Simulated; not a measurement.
# Timings for Na3Al: PBE and r²SCAN

The system is a crystal of composition Na3Al. A relaxation of cell and atoms at the r²SCAN level (4 atoms, 10×10×10 k mesh) needed 17 s, on 1 thread of an Intel Xeon 6975P-C (Granite Rapids).

Starting cell: 4 atoms, space group Fm-3m, edges of 5.421 Å, angles of 60°, 28.16 Å³ per atom. Relaxations of cell and atoms, run with an electronic-structure code. Settings: a 10×10×10 k mesh; no spin polarisation.

| Method | Basis | Relaxed volume (Å³/atom) | Gap (eV) | Wall time | Hardware | Notes |
| --- | --- | --- | --- | --- | --- | --- |
| PBE | PAW, 420 eV | 28.21 | none | 16 s | 1 thread, Arm Neoverse V1 | also fields on a grid |
| r²SCAN | PAW, 500 eV | 28.10 | none | 17 s | 1 thread, Intel Xeon 6975P-C (Granite Rapids) |  |

No ratio is drawn from the two times, since the runs differ in hardware and settings.

The r²SCAN run was launched with `dft run input.yaml --threads 1 --pin off --max-ram 3072MiB --backend cpu --events-out ev --progress --plain --runs-dir out`.

Times are wall-clock times, each measured once on a host shared with other jobs, which makes it rough. The times of the program are those of a development build of December 2026. The results hold for the settings shown, and need not be converged.
